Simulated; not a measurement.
# How long does HSE06 take for CoC63?

The system is a supercell of composition CoC63. A run at the HSE06 level (64 atoms, 1×1×1 shifted k mesh) finished in 2.2 min, on 7 threads of an Arm Neoverse V2. Every run below took under five minutes.

Cell: 64 atoms, edges of 7.108 Å, angles of 90°, 5.61 Å³ per atom. Single point with forces, populations and analysis of states, run with an electronic-structure code. Settings: plane waves to 420 eV with PAW; a 1×1×1 shifted k mesh; spin-polarised; symmetry off. HSE06 took 2.2 min on 7 threads of an Arm Neoverse V2. Result: largest force 0.278 eV/Å.

At one k point in this cell, the results of HSE06 may be off.

Starting cell: 64 atoms, edges of 7.108 Å, angles of 90°, 5.61 Å³ per atom. Its atoms' positions may differ from those above. Relaxation of the atoms, run with an electronic-structure code. Further output: populations. Settings: plane waves to 420 eV with PAW; a 1×1×1 shifted k mesh; spin-polarised; symmetry off. PBEsol took 42 s on 7 threads of an Arm Neoverse V2. Result: gap 0.64 eV, net moment 1.00 μB.

The HSE06 run was launched with `dft run in.yaml --threads 7 --pin off --max-ram 13300MiB --runs-dir r --events-out ev --progress --plain`.

Each time is the wall time of a single run on a host shared with other jobs, which makes it rough. The times of the program are those of a development build of December 2026. With spin, its times can include a search for a lower state. Gaps lie between the cell's highest filled and lowest empty level on the k mesh. The 1×1×1 mesh is coarse, and a denser one would cost more. The results hold for the settings shown, and need not be converged.
